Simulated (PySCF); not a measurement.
C7H8O2Si: results and run times by method

C7H8O2Si (SMILES O=C1C=CC(C[SiH3])=CC1=O) has 18 atoms, and is taken here as neutral and with spin multiplicity 1. An NMR calculation at the PBE0/pcSseg-1 level (217 basis functions) finished in 47 s in PySCF, on 1 thread of an Arm Neoverse V2. Every run below took under a minute.

Neighbour distances include: Si–C 1.91 Å, C–O 1.21 Å, C–C 1.35 to 1.55 Å, Si–H 1.49 Å. NMR calculations, run with PySCF 2.14.0 (with in-house routines). Settings: pcSseg-1 (217 functions); density fitting. Each one ran with 1 thread of an Arm Neoverse V2.

Method     Mean C shielding (ppm)  Mean H shielding (ppm)  HOMO–LUMO gap (eV)  Wall time  Notes
CAM-B3LYP  42.9                    27.06                   6.22                57 s
PBE0       48.1                    26.93                   3.65                47 s       also field gradients and a triplet excitation

No ratio is drawn from the two times, since the runs differ in settings.

Times are wall-clock times, each measured once on a shared host, where other jobs can slow it. The results hold for the settings shown, and need not be converged.
